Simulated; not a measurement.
# The cost of calculations on C4H7FOSi

C4H7FOSi (SMILES CC1=CO[SiH2]C1F) has 14 atoms, and is taken here as neutral and with spin multiplicity 1. A run at the r²SCAN-D4/def2-SVP level (137 basis functions) finished in 2.5 s, on 2 threads of an Intel Xeon at 2.7 GHz.

Neighbour distances include: Si–O 1.65 Å, Si–C 1.93 Å, C–F 1.39 Å, C–O 1.37 Å. Single points, computed with an electronic-structure code. Each one ran with 2 threads of an Intel Xeon at 2.7 GHz.
- r²SCAN-D4 (def2-SVP, 137 functions; no search from other starts): 2.5 s; energy −620.65178 hartree
- HF (STO-3G, 46 functions): 0.37 s; energy −611.19134 hartree

No cost ratio is given, since the runs differ in settings.

The r²SCAN-D4/def2-SVP run was launched with `dft run input.yaml --threads 2 --pin off --max-ram 5220MiB --events-out events.jsonl --progress --plain --runs-dir runs`.

Times are wall-clock times, each measured once on a host shared with other jobs, which makes it rough. The times of the program are those of a development build of December 2026. Unless noted, its times include a search for a lower state from other starts. The results hold for the settings shown, and need not be converged.
